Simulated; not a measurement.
# GeH3O2I: results and run times by method

GeH3O2I (SMILES [OH][GeH]([OH])[I]) has 7 atoms, and is taken here as neutral and with spin multiplicity 3, which need not be its ground state. A run at the PBE0/def2-TZVPD level (220 basis functions) took 2.1 min, on 2 threads of an Intel Xeon at 2.5 GHz (Skylake/Cascade Lake). Every run below took under five minutes.

Neighbour distances: Ge–I 2.50 Å, Ge–O 1.77 Å, Ge–H 1.53 Å, O–H 0.96 to 0.97 Å. Single point, run with an electronic-structure code. Settings: def2-TZVPD (220 functions); unrestricted; core potential. PBE0 took 2.1 min on 2 threads of an Intel Xeon at 2.5 GHz (Skylake/Cascade Lake). Result: energy −2526.53293 hartree.

Another geometry was used too. Neighbour distances: Ge–I 2.48 Å, Ge–O 1.73 to 1.74 Å, Ge–H 1.49 Å, O–H 0.95 to 0.96 Å. Single point, computed with an electronic-structure code. Settings: def2-SVP (101 functions); unrestricted; no search from other starts; core potential. r²SCAN-D4 took 16 s on 2 threads of an Intel Xeon at 2.5 GHz (Skylake/Cascade Lake). Result: energy −2526.49538 hartree.

The PBE0/def2-TZVPD run was launched with `dft run input.yaml --threads 2 --pin off --max-ram 4350MiB --events-out events.jsonl --progress --plain --runs-dir runs`.

Times are wall-clock times, each measured once on a host shared with other jobs, which makes it rough. The program was a development build of December 2026, and later builds may differ in speed. Unless noted, its times include a search for a lower state from other starts. Results belong to these settings; their convergence is not shown here.
